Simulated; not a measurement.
# What r²SCAN and PBE0 cost for MgSiPH5

MgSiPH5 (SMILES [SiH3][Mg][PH2]) has 8 atoms, and is taken here as neutral and with spin multiplicity 3, which need not be its ground state. A run at the PBE0/def2-TZVPD level (166 basis functions) needed 33 s, on 2 threads of an Intel Xeon at 2.7 GHz.

Neighbour distances: Mg–P 2.46 Å, Mg–Si 2.58 Å, P–H 1.43 Å, Si–H 1.49 Å. Single point, computed with an electronic-structure code. Settings: def2-TZVPD (166 functions); unrestricted. PBE0 took 33 s on 2 threads of an Intel Xeon at 2.7 GHz. Result: energy −833.44707 hartree.

Another geometry was used too. Neighbour distances: Mg–P 2.48 Å, Mg–Si 2.51 Å, P–H 1.38 Å, Si–H 1.48 to 1.49 Å. Single point, computed with an electronic-structure code. Settings: def2-SVP (79 functions); unrestricted; no search from other starts. r²SCAN-D4 took 1.8 s on 2 threads of an Intel Xeon at 2.7 GHz. Result: energy −833.45795 hartree.

The PBE0/def2-TZVPD run was launched with `dft run input.yaml --threads 2 --pin off --max-ram 4350MiB --events-out events.jsonl --progress --plain --runs-dir runs`.

Each time is the wall time of a single run on a shared host, where other jobs can slow it. The times of the program are those of a development build of December 2026. Unless noted, its times include a search for a lower state from other starts. The results hold for the settings shown, and need not be converged.
